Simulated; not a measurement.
How long does CCSD(T) take for CCl2Li?

CCl2Li (SMILES [Li][C+](Cl)Cl) has 4 atoms, and is taken here with a charge of +1 and with spin multiplicity 1. A run at the CCSD(T)/def2-TZVPP level (134 basis functions) took 30 s, on 1 thread of an Intel Xeon at 2.5 GHz (Skylake/Cascade Lake).

Neighbour distances: C–Cl 1.68 Å, Li–C 2.08 Å. Single points, run with an electronic-structure code. Each one ran with 1 thread of an Intel Xeon at 2.5 GHz (Skylake/Cascade Lake).

Method   Basis                       Energy (hartree)  Correlation energy (hartree)  HOMO–LUMO gap (eV)  Wall time  Notes
PBE0     def2-TZVPD (146 functions)  −965.40658        –                             4.59                9.6 s      also forces
CCSD(T)  def2-TZVPP (134 functions)  −964.69867        −0.61969                      –                   30 s       11 frozen orbitals

No ratio is drawn from the two times, since the runs differ in settings.

Another geometry was used too. Neighbour distances: C–Cl 1.65 Å, Li–C 2.07 Å. Single point, computed with an electronic-structure code. Settings: def2-SVP (59 functions); no search from other starts. r²SCAN-D4 took 2.3 s on 1 thread of an Intel Xeon at 2.5 GHz (Skylake/Cascade Lake). Result: energy −965.32226 hartree.

The CCSD(T)/def2-TZVPP run was launched with:
    dft run input.yaml --threads 1 --pin off --max-ram 2610MiB --events-out events.jsonl --progress --plain --runs-dir runs

Each time is the wall time of a single run on a shared host, where other jobs can slow it. The times of the program are those of a development build of December 2026. Unless noted, its times include a search for a lower state from other starts. Results belong to these settings; their convergence is not shown here.
